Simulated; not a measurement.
# The cost of calculations on Al2B7

Al2B7 has 9 atoms, and is taken here with a charge of +1 and with spin multiplicity 1. A run at the CCSD(T)/def2-TZVPP level (301 basis functions) needed 5.3 min, on 4 threads of an Intel Xeon Platinum 8581C (Emerald Rapids), building on an earlier run.

Neighbour distances: Al–B 2.02 to 2.31 Å, B–B 1.55 to 1.95 Å. Single points, run with an electronic-structure code. Settings: no search from other starts; started from an earlier run. Each one ran with 4 threads of an Intel Xeon Platinum 8581C (Emerald Rapids).
- LDA (def2-TZVP, 291 functions): 1.2 s; energy −654.41508 hartree, HOMO–LUMO gap 1.14 eV
- PBE-D4 (def2-TZVP, 291 functions; also forces): 2.3 s; energy −657.88562 hartree, HOMO–LUMO gap 1.15 eV
- r²SCAN-D4 (def2-TZVP, 291 functions): 3.4 s; energy −658.23907 hartree, HOMO–LUMO gap 1.34 eV
- LC-ωPBE (def2-TZVP, 291 functions): 3.3 s; energy −657.97353 hartree, HOMO–LUMO gap 6.13 eV
- PBE0-D4 (def2-TZVP, 291 functions): 3.2 s; energy −657.93749 hartree, HOMO–LUMO gap 2.58 eV
- CCSD(T) (def2-TZVPP, 301 functions; 17 frozen orbitals): 5.3 min; energy −657.02569 hartree, correlation energy −0.90325 hartree

No ratio to PBE-D4/def2-TZVP is drawn for the higher levels, since the runs differ in settings.

The CCSD(T)/def2-TZVPP run was launched with `dft run in.yaml --threads 4 --pin off --events-out ev --progress --plain --max-ram 4787MiB`.

Each time is the wall time of a single run on a shared host, where other jobs can slow it. The times of the program are those of a development build of December 2026. The results hold for the settings shown, and need not be converged.
